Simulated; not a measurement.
# SnNH2Cl: results and run times by method

SnNH2Cl (SMILES [NH]=[SnH][Cl]) has 5 atoms, and is taken here as neutral and with spin multiplicity 1. A run at the CCSD(T)/def2-TZVPP level (151 basis functions) finished in 2.1 min, on 1 thread of an AMD EPYC (Zen 3). Every run below took under five minutes.

Neighbour distances: Sn–Cl 2.28 Å, Sn–N 1.87 Å, Sn–H 1.79 Å, N–H 1.02 Å. Single points, run with an electronic-structure code. Hardware for each run: 1 thread of an AMD EPYC (Zen 3).

| Method | Basis | Energy (hartree) | HOMO–LUMO gap (eV) | Wall time | Notes |
| --- | --- | --- | --- | --- | --- |
| r²SCAN-D4 | def2-SVP (68 functions) | −730.24096 | 3.76 | 3.3 s | no search from other starts; core potential |
| HF | STO-3G (43 functions) | −6472.73657 | – | 1.4 s |  |

No ratio is drawn from the two times, since the runs differ in settings.

Another geometry was used too. Neighbour distances: Sn–Cl 2.36 Å, Sn–N 1.92 Å, Sn–H 1.72 Å, N–H 1.04 Å. Single point, run with an electronic-structure code. Settings: def2-TZVPP (151 functions); core potential. CCSD(T) (10 frozen orbitals) took 2.1 min on 1 thread of an AMD EPYC (Zen 3). Result: energy −729.23217 hartree, correlation energy −0.77752 hartree.

The CCSD(T)/def2-TZVPP run was launched with `dft run input.yaml --threads 1 --pin off --max-ram 2610MiB --events-out events.jsonl --progress --plain --runs-dir runs`.

Times are wall-clock times, each measured once on a shared host, where other jobs can slow it. The program was a development build of December 2026, and later builds may differ in speed. Unless noted, its times include a search for a lower state from other starts. The results hold for the settings shown, and need not be converged.
